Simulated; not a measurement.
# How long does HSE06 take for MoCdTeO6?

The system is a crystal of composition MoCdTeO6. A run at the HSE06 level (18 atoms, 4×4×2 k mesh) finished in 5.8 min, on 6 threads of an Intel Xeon Platinum 8488C (Sapphire Rapids). Every run below took under ten minutes.

Cell: 18 atoms, space group P-42_1m, edges of 5.287, 5.287 and 9.131 Å, angles of 90°, 14.18 Å³ per atom. Single points with forces, stress, DOS, Bader charges, populations and fields on a grid, run with an electronic-structure code. Settings: no spin polarisation. Each run used 6 threads of an Intel Xeon Platinum 8488C (Sapphire Rapids).

| Method | Basis | k mesh | Gap (eV) | Pressure (GPa) | Largest force (eV/Å) | Wall time | Notes |
| --- | --- | --- | --- | --- | --- | --- | --- |
| r²SCAN | PAW (an earlier set), 500 eV | 6×6×4 | 3.57 | 0.0 | 0.005 | 90 s | also bands on a path |
| HSE06 | PAW (an earlier set), 420 eV | 4×4×2 | 4.41 | −1.8 | 0.857 | 5.8 min | also bands on a path |
| PBE0 | PAW (an earlier set), 420 eV | 4×4×2 | 5.15 | −1.9 | 0.862 | 2.2 min |  |

No ratio to r²SCAN is drawn for HSE06 or PBE0, since the runs differ in settings.

Starting cell: 18 atoms, space group P-42_1m, edges of 5.286, 5.286 and 9.066 Å, angles of 90°, 14.07 Å³ per atom. Relaxation of cell and atoms, computed with an electronic-structure code. Settings: plane waves to 500 eV with PAW (an earlier set); a 6×6×4 k mesh; no spin polarisation. r²SCAN took 2.6 min on 6 threads of an Intel Xeon Platinum 8488C (Sapphire Rapids). Result: relaxed volume 14.18 Å³/atom, gap 3.57 eV.

The HSE06 run was launched with `dft run input.yaml --threads 6 --pin off --max-ram 14336MiB --backend cpu --events-out ev --progress --plain --runs-dir out`.

Each time is the wall time of a single run on a shared host, where other jobs can slow it. The program was a development build of December 2026, and later builds may differ in speed. Gaps are read on the k mesh, which can miss the band edges. Results belong to these settings; their convergence is not shown here.
